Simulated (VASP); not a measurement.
# How long does r²SCAN take for TlCl?

The system is a sheet of composition TlCl. A run at the r²SCAN level (2 atoms, 6×6×1 k mesh) needed 6.7 min in VASP, with 1 MPI rank on an Intel Xeon Platinum 8488C (Sapphire Rapids).

Cell: 2 atoms, edges of 4.427, 4.427 and 23.800 Å, angles of 90°, 90° and 90.1°. Single points with forces and stress, computed with VASP 6.6.1. Settings: a 6×6×1 k mesh; no spin polarisation. Each one ran with 1 MPI rank on an Intel Xeon Platinum 8488C (Sapphire Rapids).

| Method | Basis | Gap (eV) | Wall time | Notes |
| --- | --- | --- | --- | --- |
| PBE | PAW (Cl, Tl_d), 400 eV | 3.13 | 1.7 min | also fields on a grid |
| PBEsol | PAW (Cl, Tl_d), 400 eV | 3.03 | 1.8 min |  |
| r²SCAN | PAW (Cl, Tl_d), 440 eV | 3.53 | 6.7 min |  |

No ratio to PBE is drawn for r²SCAN, since the runs differ in settings. The time of r²SCAN includes a first step with PBE, which took 1.7 min. A busy host probably lengthened the runs of PBE, PBEsol and r²SCAN.

Each step of the r²SCAN run was launched with `mpirun -np 1 vasp_std > vasp.out`.

Times are wall-clock times, each measured once on a shared host, where other jobs can slow it. Gaps are read on the k mesh, which can miss the band edges. Results belong to these settings; their convergence is not shown here.
